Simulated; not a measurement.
# C5H7ClN2O at 3 levels of theory: results, times and hardware

C5H7ClN2O (SMILES COCn1cnc(Cl)c1) has 16 atoms, and is taken here as neutral and with spin multiplicity 1. A run at the CCSD(T)/def2-SVP level (165 basis functions) needed 82 s, on 4 threads of an Arm Neoverse V1. Every run below took under five minutes.

Neighbour distances include: C–Cl 1.73 Å, C–O 1.39 to 1.42 Å, C–N 1.32 to 1.46 Å, C–C 1.39 Å. Single points, computed with an electronic-structure code. Each one ran with 4 threads of an Arm Neoverse V1.

| Method | Basis | Energy (hartree) | Correlation energy (hartree) | Wall time | Notes |
| --- | --- | --- | --- | --- | --- |
| MP2 | def2-TZVPP (388 functions) | −838.43756 | −1.64386 | 17 s | 13 frozen orbitals |
| CCSD(T) | def2-SVP (165 functions) | −837.62876 | −1.42124 | 82 s | 13 frozen orbitals |

No ratio is drawn from the two times, since the runs differ in settings.

Another geometry was used too. Neighbour distances include: C–Cl 1.70 Å, C–O 1.39 to 1.41 Å, C–N 1.30 to 1.44 Å, C–C 1.37 Å. Single point, computed with an electronic-structure code. Settings: def2-SVP (165 functions); no search from other starts. r²SCAN-D4 took 2.7 s on 4 threads of an Arm Neoverse V1. Result: energy −838.98449 hartree.

The CCSD(T)/def2-SVP run was launched with `dft run input.yaml --threads 4 --pin off --max-ram 7830MiB --events-out events.jsonl --progress --plain --runs-dir runs`.

Each time is the wall time of a single run on a host shared with other jobs, which makes it rough. The times of the program are those of a development build of December 2026. Unless noted, its times include a search for a lower state from other starts. The results hold for the settings shown, and need not be converged.
